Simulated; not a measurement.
# How long does r²SCAN take for C2HLiN?

C2HLiN (SMILES [Li][C-]=[N+]=[CH+]) has 5 atoms, and is taken here with a charge of +1 and with spin multiplicity 1. A run at the r²SCAN-D4/def2-SVP level (56 basis functions) needed 0.75 s, on 1 thread of an Intel Xeon 6975P-C (Granite Rapids).

Neighbour distances: C–N 1.20 to 1.24 Å, Li–C 2.06 Å, C–H 1.08 Å. Single points, computed with an electronic-structure code. Hardware for each run: 1 thread of an Intel Xeon 6975P-C (Granite Rapids).
- r²SCAN-D4 (def2-SVP, 56 functions; no search from other starts): 0.75 s; energy −138.51653 hartree, HOMO–LUMO gap 0.69 eV
- HF (STO-3G, 21 functions): 0.08 s; energy −136.12157 hartree

No cost ratio is given, since the runs differ in settings.

The r²SCAN-D4/def2-SVP run was launched with `dft run input.yaml --threads 1 --pin off --max-ram 2610MiB --events-out events.jsonl --progress --plain --runs-dir runs`.

Times are wall-clock times, each measured once on a host shared with other jobs, which makes it rough. The times of the program are those of a development build of December 2026. Unless noted, its times include a search for a lower state from other starts. Results belong to these settings; their convergence is not shown here.
